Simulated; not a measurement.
# The cost of calculations on Sn2H3

Sn2H3 has 5 atoms, and is taken here with a charge of +1 and with spin multiplicity 3, which need not be its ground state. A run at the PBE0-D4/def2-TZVP level (118 basis functions) finished in 1.8 s, on 4 threads of an Arm Neoverse V2. Every run below took under ten seconds.

Neighbour distances: Sn–Sn 2.76 Å, Sn–H 1.72 to 1.77 Å. Single points, run with an electronic-structure code. Settings: def2-TZVP (118 functions); unrestricted; no search from other starts; core potential. Hardware for each run: 4 threads of an Arm Neoverse V2.

| Method | Energy (hartree) | Wall time | Notes |
| --- | --- | --- | --- |
| PBE-D4 | −430.05286 | 1.2 s | started from an earlier run |
| r²SCAN-D4 | −430.21786 | 2.9 s | started from an earlier run |
| PBE0-D4 | −430.06843 | 1.8 s |  |

No ratio to PBE-D4 is drawn for r²SCAN-D4 or PBE0-D4, because of different settings or a start from an earlier run.

The PBE0-D4 run was launched with `dft run in.yaml --threads 4 --pin off --events-out ev --progress --plain --max-ram 3916MiB`.

Each time is the wall time of a single run on a shared host, where other jobs can slow it. The times of the program are those of a development build of December 2026. Results belong to these settings; their convergence is not shown here.
